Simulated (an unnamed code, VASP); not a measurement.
# How long does PBE0 take for Ga16As16H?

The system is a supercell of composition Ga16As16H. A run at the PBE0 level (33 atoms, 1×1×1 k mesh) needed 13 min in VASP, on one NVIDIA H100 GPU and 4 MPI ranks on an AMD EPYC 7R13 (Zen 3).

Cell: 33 atoms, edges of 9.812 Å, angles of 109.5°, 22.04 Å³ per atom. Single points with forces, stress and populations, computed with VASP 6.6.1. Settings: plane waves to 400 eV with PAW (As, Ga_d, H); a 1×1×1 k mesh; spin-polarised; total moment held.

| Method | Pressure (GPa) | Largest force (eV/Å) | Net moment (μB) | Wall time | Hardware | Notes |
| --- | --- | --- | --- | --- | --- | --- |
| PBE | 3.3 | 0.044 | 1.00 | 4.4 min | 1 MPI rank, AMD EPYC (Zen 5) | also fields on a grid |
| PBE0 | 0.3 | 0.225 | 1.00 | 13 min | 1 × NVIDIA H100 + 4 MPI ranks, AMD EPYC 7R13 (Zen 3) | PRECFOCK = Fast |

No cost ratio is given, since the runs differ in hardware and settings. The time of PBE0 includes a first step with PBE, which took 5.4 min. A busy host probably lengthened the run of PBE0.

Cell: 33 atoms, edges of 9.812 Å, angles of 109.5°, 22.04 Å³ per atom. Its atoms' positions may differ from those above. Single points with forces, run with the unnamed code. Settings: spin-polarised; total moment held. Each run used one NVIDIA H100 GPU and 2 threads of an AMD EPYC 7R13 (Zen 3).

| Method | Basis | k mesh | Gap (eV) | Largest force (eV/Å) | Net moment (μB) |
| --- | --- | --- | --- | --- | --- |
| PBE | PAW (an earlier set), 420 eV | 2×2×2 shifted | 0.33 | 0.140 | 1.00 |
| r²SCAN | PAW (an earlier set), 500 eV | 1×1×1 shifted | 0.96 | 0.070 | 1.00 |

Each step of the PBE0 run was launched with `mpirun -np 4 vasp_gam > vasp.out`.

Times are wall-clock times, each measured once on a host shared with other jobs, which makes it rough. Other jobs may have used the GPU too. The unnamed code was a development build of December 2026. Gaps lie between the cell's highest filled and lowest empty level on the k mesh. The 1×1×1 mesh is coarse, and a denser one would cost more. Results belong to these settings; their convergence is not shown here.
